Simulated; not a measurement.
CH7FOSi: results and run times by method

CH7FOSi has 11 atoms, and is taken here as neutral and with spin multiplicity 1. A run at the CCSD(T)/def2-TZVPP level (233 basis functions) took 88 s, on 4 threads of an Arm Neoverse V1. Every run below took under five minutes.

Neighbour distances include: Si–F 1.99 Å, Si–O 1.62 Å, C–O 1.41 Å, Si–H 1.48 to 1.70 Å. No bond of normal length joins CH6FOSi and H, which come within 0.98 Å. The geometry comes from a search for a transition state. Single points, run with an electronic-structure code. Hardware for each run: 4 threads of an Arm Neoverse V1.

Method     Basis                       Energy (hartree)  Correlation energy (hartree)  HOMO–LUMO gap (eV)  Wall time  Notes
LDA        def2-TZVPP (233 functions)  −504.21467        –                             –                   0.90 s
PBE-D4     def2-TZVPP (233 functions)  −506.57603        –                             –                   1.6 s
B97M-V     def2-TZVPP (233 functions)  −506.82007        –                             –                   6.5 s
r²SCAN-D4  def2-TZVPP (233 functions)  −506.82854        –                             –                   3.1 s
HF         STO-3G (31 functions)       −498.78795        –                             –                   0.10 s
B3LYP-D4   def2-TZVPP (233 functions)  −506.99779        –                             –                   1.8 s
PBE0-D4    def2-TZVPP (233 functions)  −506.60837        –                             8.97                2.0 s
ωB97M-V    def2-TZVPP (233 functions)  −506.84877        –                             –                   6.0 s
B2PLYP     def2-TZVPP (233 functions)  −506.69091        –                             –                   3.8 s      8 frozen orbitals
MP2        def2-QZVPP (451 functions)  −506.16533        −0.90896                      –                   16 s       8 frozen orbitals
RPA@PBE    def2-TZVPP (233 functions)  −506.54881        −1.37355                      –                   3.7 s      8 frozen orbitals
CCSD(T)    def2-TZVPP (233 functions)  −506.14106        −0.90488                      –                   88 s       8 frozen orbitals

At the same numerical settings on the same kind of machine, B2PLYP/def2-TZVPP took about 2.4 times as long as PBE-D4/def2-TZVPP, RPA@PBE/def2-TZVPP about 2.4 times and CCSD(T)/def2-TZVPP about 57 times. No ratio to PBE-D4/def2-TZVPP is drawn for MP2/def2-QZVPP, since the runs differ in settings.

The CCSD(T)/def2-TZVPP run was launched with:
    dft run in.yaml --threads 4 --pin off --events-out ev --progress --plain --max-ram 9574MiB

Times are wall-clock times, each measured once on a host shared with other jobs, which makes it rough. The times of the program are those of a development build of December 2026. Unless noted, its times include a search for a lower state from other starts. Results belong to these settings; their convergence is not shown here.
